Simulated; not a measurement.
The cost of calculations on CH4B5F3

CH4B5F3 has 13 atoms, and is taken here with a charge of −2 and with spin multiplicity 1. A run at the RPA@PBE/def2-SVPD level (221 basis functions) finished in 8.5 s, on 4 threads of an Intel Xeon at 2.7 GHz, building on an earlier run. Every run below took under a minute.

Neighbour distances: C–F 1.39 Å, B–C 1.57 Å, B–B 1.67 to 1.83 Å, B–H 1.22 to 1.23 Å. Single points, computed with an electronic-structure code. Settings: no search from other starts.

Method     Basis                       Energy (hartree)  Correlation energy (hartree)  HOMO–LUMO gap (eV)  Wall time  Hardware                          Notes
PBE-D4     def2-SVPD (221 functions)   −463.41507        –                             2.56                3.6 s      4 threads, Intel Xeon at 2.7 GHz  started from an earlier run
r²SCAN-D4  def2-TZVPD (378 functions)  −464.21354        –                             2.17                8.5 s      4 threads, Intel Xeon at 2.7 GHz  started from an earlier run
HF         STO-3G (49 functions)       −455.29569        –                             15.00               0.20 s     4 threads, Arm Neoverse V2
PBE0-D4    def2-SVPD (221 functions)   −463.43442        –                             3.99                4.8 s      4 threads, Intel Xeon at 2.7 GHz  started from an earlier run
ωB97M-V    def2-TZVPD (378 functions)  −464.28047        –                             5.18                24 s       4 threads, Arm Neoverse V2        started from an earlier run
B2PLYP     def2-TZVPD (378 functions)  −464.09302        –                             –                   22 s       4 threads, Intel Xeon at 2.7 GHz  9 frozen orbitals; started from an earlier run
MP2        def2-SVPD (221 functions)   −462.66581        −1.23770                      –                   6.0 s      4 threads, Intel Xeon at 2.7 GHz  9 frozen orbitals; started from an earlier run
RPA@PBE    def2-SVPD (221 functions)   −463.25178        −1.90273                      –                   8.5 s      4 threads, Intel Xeon at 2.7 GHz  9 frozen orbitals; started from an earlier run

No ratio to PBE-D4/def2-SVPD is drawn for the higher levels, because of different hardware or settings or a start from an earlier run. The highest filled level lies above zero in at least one run, where the extra charge is then held only by the finite basis.

The RPA@PBE/def2-SVPD run was launched with:
    dft run in.yaml --threads 4 --pin off --events-out ev --progress --plain --max-ram 4787MiB

Each time is the wall time of a single run on a host shared with other jobs, which makes it rough. The program was a development build of December 2026, and later builds may differ in speed. Results belong to these settings; their convergence is not shown here.
